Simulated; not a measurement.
# Timings for C3HBr: PBE, CCSD(T) and more

C3HBr has 5 atoms, and is taken here as neutral and with spin multiplicity 1. A run at the CCSD(T)/def2-TZVPP level (155 basis functions) finished in 27 s, on 2 threads of an Intel Xeon Platinum 8259CL (Cascade Lake). Every run below took under a minute.

Neighbour distances: C–C 1.28 to 1.29 Å, Br–H 1.44 Å. No bond of normal length joins HBr and C3, which come within 2.16 Å. Single points, computed with an electronic-structure code. Settings: def2-TZVPP (155 functions). Each one ran with 2 threads of an Intel Xeon Platinum 8259CL (Cascade Lake).
- PBE-D4: 2.1 s; energy −2688.31295 hartree
- r²SCAN-D4: 2.7 s; energy −2688.75489 hartree
- B3LYP-D4: 1.9 s; energy −2688.88667 hartree
- PBE0-D4: 1.9 s; energy −2688.39665 hartree, HOMO–LUMO gap 3.29 eV
- ωB97M-V: 5.5 s; energy −2688.66436 hartree
- CCSD(T) (12 frozen orbitals): 27 s; energy −2687.14734 hartree, correlation energy −0.75310 hartree

With matching settings and hardware, r²SCAN-D4 took about 1.3 times as long as PBE-D4, ωB97M-V about 2.6 times and CCSD(T) about 13 times.

The CCSD(T) run was launched with `dft run in.yaml --threads 2 --pin off --events-out ev --progress --plain --max-ram 4352MiB`.

Each time is the wall time of a single run on a shared host, where other jobs can slow it. The program was a development build of December 2026, and later builds may differ in speed. Unless noted, its times include a search for a lower state from other starts. Results belong to these settings; their convergence is not shown here.
